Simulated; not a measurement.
# How long does CCSD(T) take for CH3OSSi?

CH3OSSi has 7 atoms, and is taken here with a charge of −1 and with spin multiplicity 1. A run at the CCSD(T)/def2-TZVPPD level (227 basis functions) finished in 2.0 min, on 2 threads of an Arm Neoverse V2. Every run below took under five minutes.

Neighbour distances: C–S 1.71 Å, Si–C 1.92 Å, C–O 1.23 Å, Si–H 1.49 to 1.50 Å. Single points, run with an electronic-structure code. Settings: def2-TZVPPD (227 functions). Each one ran with 2 threads of an Arm Neoverse V2.
- PBE-D4: 3.1 s; energy −802.50783 hartree
- r²SCAN-D4: 6.5 s; energy −802.83403 hartree
- B3LYP-D4: 4.3 s; energy −802.99896 hartree
- PBE0-D4: 4.3 s; energy −802.55879 hartree, HOMO–LUMO gap 4.76 eV
- ωB97M-V: 14 s; energy −802.86069 hartree
- CCSD(T) (12 frozen orbitals): 2.0 min; energy −801.80996 hartree, correlation energy −0.77341 hartree

On like hardware and at like settings, r²SCAN-D4 took about 2.1 times as long as PBE-D4, ωB97M-V about 4.3 times and CCSD(T) about 38 times.

The CCSD(T) run was launched with `dft run in.yaml --threads 2 --pin off --events-out ev --progress --plain --max-ram 4352MiB`.

Times are wall-clock times, each measured once on a shared host, where other jobs can slow it. The program was a development build of December 2026, and later builds may differ in speed. Unless noted, its times include a search for a lower state from other starts. Results belong to these settings; their convergence is not shown here.
